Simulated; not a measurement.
# Y12 at 2 levels of theory: results, times and hardware

The system is a slab of composition Y12. A run at the r²SCAN level (12 atoms, 9×6×1 k mesh) needed 3.9 min, on 2 threads of an Arm Neoverse N1.

Starting cell: 12 atoms, edges of 6.261, 6.261 and 28.400 Å, angles of 90°, 90° and 120°. Relaxation of the atoms, run with an electronic-structure code. Settings: plane waves to 420 eV with PAW (an earlier set); a 6×6×1 k mesh; no spin polarisation. PBEsol-D4 took 9.7 s on one NVIDIA H100 GPU and 2 threads of an AMD EPYC 7R13 (Zen 3). Result: no gap.

Another structure of this composition: 12 atoms, edges of 3.684, 5.693 and 33.018 Å, angles of 90°. Single point with forces, computed with an electronic-structure code. Settings: plane waves to 500 eV with PAW; a 9×6×1 k mesh; no spin polarisation. r²SCAN took 3.9 min on 2 threads of an Arm Neoverse N1. Result: no gap, largest force 0.442 eV/Å.

The r²SCAN run was launched with `dft run input.yaml --threads 2 --pin off --max-ram 5120MiB --backend cpu --events-out ev --progress --plain --runs-dir out`.

Each time is the wall time of a single run on a shared host, where other jobs can slow it. Other jobs may have used the GPU too. The program was a development build of December 2026, and later builds may differ in speed. Results belong to these settings; their convergence is not shown here.
